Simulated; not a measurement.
# Zr4O at 3 levels of theory: results, times and hardware

The system is a crystal of composition Zr4O. A relaxation of cell and atoms at the r²SCAN level (15 atoms, 6×6×6 k mesh) needed 2.3 min, on 4 threads of a virtual AMD Turin (Zen 5).

Starting cell: 15 atoms, space group R-3, edges of 10.876 Å, angles of 30.1°, 19.13 Å³ per atom. Relaxations of cell and atoms, computed with an electronic-structure code. Settings: no spin polarisation.

| Method | Basis | k mesh | Relaxed volume (Å³/atom) | Gap (eV) | Wall time | Hardware | Notes |
| --- | --- | --- | --- | --- | --- | --- | --- |
| PBE | PAW, 420 eV | 12×12×12 | 19.17 | none | 13 min | 4 threads, Intel Xeon Platinum 8488C (Sapphire Rapids) |  |
| PBEsol | PAW, 420 eV | 6×6×6 | 18.49 | none | 1.7 min | 4 threads, Intel Xeon 6975P-C (Granite Rapids) | also fields on a grid |
| r²SCAN | PAW, 500 eV | 6×6×6 | 19.13 | none | 2.3 min | 4 threads, virtual AMD Turin (Zen 5) |  |

No ratio to PBE is drawn for r²SCAN, since the runs differ in hardware and settings.

The r²SCAN run was launched with `dft run input.yaml --threads 4 --pin off --max-ram 10240MiB --backend cpu --events-out ev --progress --plain --runs-dir out`.

Each time is the wall time of a single run on a host shared with other jobs, which makes it rough. The program was a development build of December 2026, and later builds may differ in speed. The results hold for the settings shown, and need not be converged.
